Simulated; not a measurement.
# The cost of calculations on K3SI

The system is a crystal of composition K3SI. A run at the HSE06 level (5 atoms, 2×2×2 k mesh) needed 13 s, on 4 threads of an Arm Neoverse V1. Every run below took under a minute.

Cell: 5 atoms, space group Pm-3m, edges of 5.989 Å, angles of 90°, 42.96 Å³ per atom. Single points with forces and stress, computed with an electronic-structure code. Settings: no spin polarisation.

| Method | Basis | k mesh | Gap (eV) | Pressure (GPa) | Wall time | Hardware | Notes |
| --- | --- | --- | --- | --- | --- | --- | --- |
| PBE | PAW, 420 eV | 4×4×4 | 1.74 | 0.3 | 2.4 s | 2 threads, Arm Neoverse V2 | also bands on a path |
| r²SCAN | PAW, 500 eV | 4×4×4 | 2.18 | 0.0 | 3.5 s | 4 threads, Arm Neoverse V1 |  |
| HSE06 | PAW, 420 eV | 2×2×2 | 2.65 | 0.3 | 13 s | 4 threads, Arm Neoverse V1 |  |

No ratio to PBE is drawn for r²SCAN or HSE06, since the runs differ in hardware and settings.

The HSE06 run was launched with `dft run input.yaml --threads 4 --pin off --max-ram 4608MiB --backend cpu --events-out ev --progress --plain --runs-dir out`.

Each time is the wall time of a single run on a shared host, where other jobs can slow it. The program was a development build of December 2026, and later builds may differ in speed. Gaps are read on the k mesh, which can miss the band edges. Results belong to these settings; their convergence is not shown here.
